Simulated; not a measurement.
# How long does r²SCAN take for CH3BSi?

CH3BSi (SMILES [CH]=B[SiH2+]) has 6 atoms, and is taken here with a charge of +1 and with spin multiplicity 2. A run at the r²SCAN-D4/def2-SVP level (61 basis functions) took 2.6 s, on 1 thread of an Arm Neoverse V1. Every run below took under ten seconds.

Neighbour distances: B–Si 1.91 Å, B–C 1.36 Å, Si–H 1.47 Å, C–H 1.06 Å. Single points, computed with an electronic-structure code. Settings: unrestricted. Each one ran with 1 thread of an Arm Neoverse V1.

| Method | Basis | Energy (hartree) | Wall time | Notes |
| --- | --- | --- | --- | --- |
| r²SCAN-D4 | def2-SVP (61 functions) | −353.58375 | 2.6 s | no search from other starts |
| HF | STO-3G (22 functions) | −348.77772 | 0.28 s |  |

No cost ratio is given, since the runs differ in settings. ⟨S²⟩ of the unrestricted determinant reaches 1.20, against 0.75 for a pure spin state.

The r²SCAN-D4/def2-SVP run was launched with `dft run input.yaml --threads 1 --pin off --max-ram 2610MiB --events-out events.jsonl --progress --plain --runs-dir runs`.

Times are wall-clock times, each measured once on a host shared with other jobs, which makes it rough. The times of the program are those of a development build of December 2026. Unless noted, its times include a search for a lower state from other starts. Results belong to these settings; their convergence is not shown here.
